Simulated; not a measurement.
# The cost of calculations on Mo24S46

The system is a supercell of composition Mo24S46 with a charge of +4 per cell. A run at the HSE06 level (70 atoms, 1×1×1 shifted k mesh) finished in 85 s, on one NVIDIA H100 GPU and 4 threads of an AMD EPYC 7R13 (Zen 3), building on an earlier run. Every run below took under five minutes.

Cell: 70 atoms, edges of 10.816, 10.816 and 12.083 Å, angles of 90°, 90° and 120°, 17.49 Å³ per atom. Single points with forces, computed with an electronic-structure code. Settings: spin-polarised; total moment held. Each one ran with one NVIDIA H100 GPU and 4 threads of an AMD EPYC 7R13 (Zen 3).
- PBE (plane waves to 420 eV with PAW (an earlier set); 2×2×2 shifted mesh; started from an earlier run; also populations, field gradients and analysis of states): 29 s; no gap, largest force 0.207 eV/Å, net moment 2.00 μB
- r²SCAN (plane waves to 500 eV with PAW (an earlier set); 1×1×1 shifted mesh): 17 s; gap 0.04 eV, largest force 0.219 eV/Å, net moment 2.00 μB
- HSE06 (plane waves to 420 eV with PAW (an earlier set); 1×1×1 shifted mesh; started from an earlier run; also populations, field gradients and analysis of states): 85 s; largest force 0.582 eV/Å

No ratio to PBE is drawn for r²SCAN or HSE06, since the runs differ in settings. At one k point in this cell, the results of HSE06 may be off.

Each time is the wall time of a single run on a host shared with other jobs, which makes it rough. Other jobs may have used the GPU too. The times of the program are those of a development build of December 2026. With spin, its times can include a search for a lower state. Gaps lie between the cell's highest filled and lowest empty level on the k mesh. Some runs may not have reached the lowest state. The results hold for the settings shown, and need not be converged.
